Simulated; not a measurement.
# C2H5F2N at 3 levels of theory: results, times and hardware

C2H5F2N (SMILES [NH3+][CH]C(F)F) has 10 atoms, and is taken here with a charge of +1 and with spin multiplicity 2. A run at the CCSD(T)/def2-SVP level (95 basis functions) needed 17 s, on 2 threads of an Intel Xeon 6975P-C (Granite Rapids). Every run below took under a minute.

Neighbour distances include: C–F 1.36 Å, C–N 1.46 Å, C–C 1.50 Å, N–H 1.03 to 1.04 Å. Single points, computed with an electronic-structure code. Settings: unrestricted. Each run used 2 threads of an Intel Xeon 6975P-C (Granite Rapids).
- MP2 (def2-TZVPP, 225 functions; 5 frozen orbitals): 4.2 s; energy −332.82573 hartree, correlation energy −1.00434 hartree
- CCSD(T) (def2-SVP, 95 functions; 5 frozen orbitals): 17 s; energy −332.25872 hartree, correlation energy −0.83962 hartree

No ratio is drawn from the two times, since the runs differ in settings.

Another geometry was used too. Neighbour distances include: C–F 1.35 to 1.36 Å, C–N 1.44 Å, C–C 1.49 Å, N–H 1.03 to 1.04 Å. Single point, computed with an electronic-structure code. Settings: def2-SVP (95 functions); unrestricted; no search from other starts. r²SCAN-D4 took 1.6 s on 2 threads of an Intel Xeon 6975P-C (Granite Rapids). Result: energy −332.90998 hartree.

The CCSD(T)/def2-SVP run was launched with `dft run input.yaml --threads 2 --pin off --max-ram 4350MiB --events-out events.jsonl --progress --plain --runs-dir runs`.

Each time is the wall time of a single run on a host shared with other jobs, which makes it rough. The program was a development build of December 2026, and later builds may differ in speed. Unless noted, its times include a search for a lower state from other starts. Results belong to these settings; their convergence is not shown here.
